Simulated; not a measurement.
# The cost of calculations on ZnGaGeH3

ZnGaGeH3 (SMILES [ZnH][Ga+][GeH2-]) has 6 atoms, and is taken here as neutral and with spin multiplicity 1. A run at the r²SCAN-D4/def2-SVP level (110 basis functions) took 2.4 s, on 2 threads of an Arm Neoverse V2.

Neighbour distances: Ga–Ge 2.47 Å, Zn–Ga 2.62 Å, Ge–H 1.64 Å, Zn–H 1.70 Å. Single points, computed with an electronic-structure code. Each run used 2 threads of an Arm Neoverse V2.

| Method | Basis | Energy (hartree) | HOMO–LUMO gap (eV) | Wall time | Notes |
| --- | --- | --- | --- | --- | --- |
| r²SCAN-D4 | def2-SVP (110 functions) | −5782.19795 | 2.15 | 2.4 s | no search from other starts |
| HF | STO-3G (57 functions) | −5711.50802 | – | 6.3 s |  |

No ratio is drawn from the two times, since the runs differ in settings.

The r²SCAN-D4/def2-SVP run was launched with `dft run input.yaml --threads 2 --pin off --max-ram 4350MiB --events-out events.jsonl --progress --plain --runs-dir runs`.

Each time is the wall time of a single run on a host shared with other jobs, which makes it rough. The program was a development build of December 2026, and later builds may differ in speed. Unless noted, its times include a search for a lower state from other starts. Results belong to these settings; their convergence is not shown here.
